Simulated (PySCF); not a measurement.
# How long does G₀W₀@PBE0 take for MgNH3?

The system is MgNH3 in a periodic box. A run at the G₀W₀@PBE0 level (5 atoms, 1×1×1 k mesh) needed 15 s in PySCF, on 2 threads of an Intel Xeon at 2.7 GHz, building on an earlier run. Every run below took under a minute.

Cell: 5 atoms, edges of 11.000, 14.000 and 11.000 Å, angles of 90°. Single points, computed with PySCF 2.14.0. Settings: Gaussian basis cc-pvdz (all-electron); a 1×1×1 k mesh; no spin polarisation; integrals read from an earlier run. Hardware for each run: 2 threads of an Intel Xeon at 2.7 GHz.

| Method | Gap (eV) | Correlation energy (eV/atom) | Wall time | Notes |
| --- | --- | --- | --- | --- |
| RPA@PBE | – | −2.005 | 22 s | 2 frozen bands; time includes a second solve with a finite-size correction |
| G₀W₀@PBE0 | 8.73 | – | 15 s | 2 frozen bands |

No ratio is drawn from the two times, because of a start from an earlier run. The 8.73 eV of G₀W₀@PBE0 is a quasiparticle gap; its starting point has 5.58 eV.

The G₀W₀@PBE0 run was launched with `OMP_NUM_THREADS=2 python -u run.py > log`.

Each time is the wall time of a single run on a host shared with other jobs, which makes it rough. Gaps lie between the cell's highest filled and lowest empty level on the k mesh. The results hold for the settings shown, and need not be converged.
